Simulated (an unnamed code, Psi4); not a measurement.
# The cost of calculations on C4H8O2

C4H8O2 has 14 atoms, and is taken here with a charge of +1 and with spin multiplicity 2. A run at the CCSD(T)/def2-TZVPP level (298 basis functions) needed 35 s in the unnamed code, on one NVIDIA H100 GPU and 2 threads of an AMD EPYC 7R13 (Zen 3).

Neighbour distances: C–O 1.40 to 1.42 Å, C–C 1.53 Å, C–H 1.09 to 1.10 Å. Single points, computed with the unnamed code. Settings: unrestricted. Hardware for each run: one NVIDIA H100 GPU and 2 threads of an AMD EPYC 7R13 (Zen 3).

| Method | Basis | Energy (hartree) | Correlation energy (hartree) | Wall time | Notes |
| --- | --- | --- | --- | --- | --- |
| PBE-D4 | def2-TZVPP (298 functions) | −307.09197 | – | 23 s |  |
| r²SCAN-D4 | def2-TZVPP (298 functions) | −307.28237 | – | 23 s |  |
| B3LYP-D4 | def2-TZVPP (298 functions) | −307.45878 | – | 20 s |  |
| PBE0-D4 | def2-TZVPP (298 functions) | −307.09812 | – | 18 s |  |
| ωB97M-V | def2-TZVPP (298 functions) | −307.30832 | – | 22 s |  |
| B2PLYP | def2-TZVPP (298 functions) | −307.18589 | – | 19 s | 6 frozen orbitals |
| MP2 | def2-QZVPP (582 functions) | −306.80316 | −1.16705 | 22 s | 6 frozen orbitals |
| CCSD(T) | def2-TZVPP (298 functions) | −306.82501 | −1.20270 | 35 s | 6 frozen orbitals |

No ratio to PBE-D4/def2-TZVPP is drawn for the higher levels, because of different settings or searches for a lower state. The T1 diagnostic reaches 0.063, so coupled cluster is less dependable here than usual. A busy host probably lengthened these runs.

Another geometry was used too. Neighbour distances: C–O 1.39 to 1.41 Å, C–C 1.52 Å, C–H 1.09 to 1.11 Å. Single points, computed with Psi4 1.11. Settings: 6-31G* (100 functions); unrestricted.

| Method | Energy (hartree) | Correlation energy (hartree) | Notes |
| --- | --- | --- | --- |
| PBE | −306.94899 | – |  |
| r²SCAN | −307.14038 | – | also forces |
| HF | −305.45506 | – | also forces |
| ωB97M-V | −307.16747 | – |  |
| DSD-PBEP86 | −306.63830 | – | 6 frozen orbitals; density fitting for correlation |
| MP2 | −306.32634 | −0.87128 | 6 frozen orbitals |

No ratio to PBE is drawn for the higher levels, because of different hardware or settings or possibly different loads on the hosts.

Another geometry was used too. Neighbour distances: C–O 1.32 to 1.56 Å, C–C 1.42 to 1.62 Å, C–H 1.06 to 1.20 Å. The geometry need not be a minimum. Single point, computed with the unnamed code. Settings: def2-TZVP (234 functions); unrestricted. RPA@HF (6 frozen orbitals) took 48 s on 2 threads of an AMD EPYC 7R13 (Zen 3). Result: energy −306.78907 hartree, correlation energy −1.28918 hartree.

The CCSD(T)/def2-TZVPP run was launched with `dft run in.yaml --threads 2 --pin off --events-out ev --progress --plain --max-ram 32768MiB --backend cuda --devices 0, --max-vram 18GiB`.

Times are wall-clock times, each measured once on a shared host, where other jobs can slow it. Other jobs may have used the GPU too. The times of the unnamed code are those of a development build of December 2026. Unless noted, its times include a search for a lower state from other starts. The results hold for the settings shown, and need not be converged.
